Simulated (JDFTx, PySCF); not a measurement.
# How long does G₀W₀@PBE0 take for LiBr?

The system is LiBr in a periodic box. A run at the G₀W₀@PBE0 level (2 atoms, 1×1×1 k mesh) needed 8.2 s in PySCF, on 2 threads of an Intel Xeon at 2.7 GHz, building on an earlier run.

Cell: 2 atoms, edges of 11.000, 10.000 and 10.000 Å, angles of 90°. Single points, run with PySCF 2.14.0. Settings: Gaussian basis 6-31g* (all-electron); a 1×1×1 k mesh; no spin polarisation; integrals read from an earlier run. Each one ran with 2 threads of an Intel Xeon at 2.7 GHz.
- RPA@PBE (9 frozen bands; time includes a second solve with a finite-size correction): 13 s; correlation energy −4.839 eV/atom
- G₀W₀@PBE0 (9 frozen bands): 8.2 s; gap 8.17 eV

No cost ratio is given, because of a start from an earlier run. The 8.17 eV of G₀W₀@PBE0 is a quasiparticle gap; its starting point has 5.48 eV.

The cell is the same as above. Single point with forces, run with JDFTx 1.7.0 (patched build). Settings: plane waves to 1007 eV with PseudoDojo-SR-PBE-0.5-standard with smoothed tails; a 1×1×1 k mesh; no spin polarisation. PBE result: gap 3.83 eV, largest force 0.092 eV/Å.

The G₀W₀@PBE0 run was launched with `OMP_NUM_THREADS=2 python -u run.py > log`.

Times are wall-clock times, each measured once on a host shared with other jobs, which makes it rough. Gaps lie between the cell's highest filled and lowest empty level on the k mesh. The results hold for the settings shown, and need not be converged.
